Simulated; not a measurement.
How long does r²SCAN take for CH3LiSi3?

CH3LiSi3 has 8 atoms, and is taken here as neutral and with spin multiplicity 1. A run at the r²SCAN-D4/def2-SVP level (92 basis functions) took 3.9 s, on 1 thread of an Arm Neoverse V2. Every run below took under ten seconds.

Neighbour distances include: Si–Si 2.21 Å, Si–C 1.75 Å, Li–Si 2.61 Å, Si–H 1.47 to 1.48 Å. Single points, computed with an electronic-structure code. Each one ran with 1 thread of an Arm Neoverse V2.

Method     Basis                    Energy (hartree)  Wall time  Notes
r²SCAN-D4  def2-SVP (92 functions)  −915.26457        3.9 s      no search from other starts
HF         STO-3G (40 functions)    −902.92043        0.60 s

No ratio is drawn from the two times, since the runs differ in settings.

The r²SCAN-D4/def2-SVP run was launched with:
    dft run input.yaml --threads 1 --pin off --max-ram 2610MiB --events-out events.jsonl --progress --plain --runs-dir runs

Times are wall-clock times, each measured once on a shared host, where other jobs can slow it. The times of the program are those of a development build of December 2026. Unless noted, its times include a search for a lower state from other starts. Results belong to these settings; their convergence is not shown here.
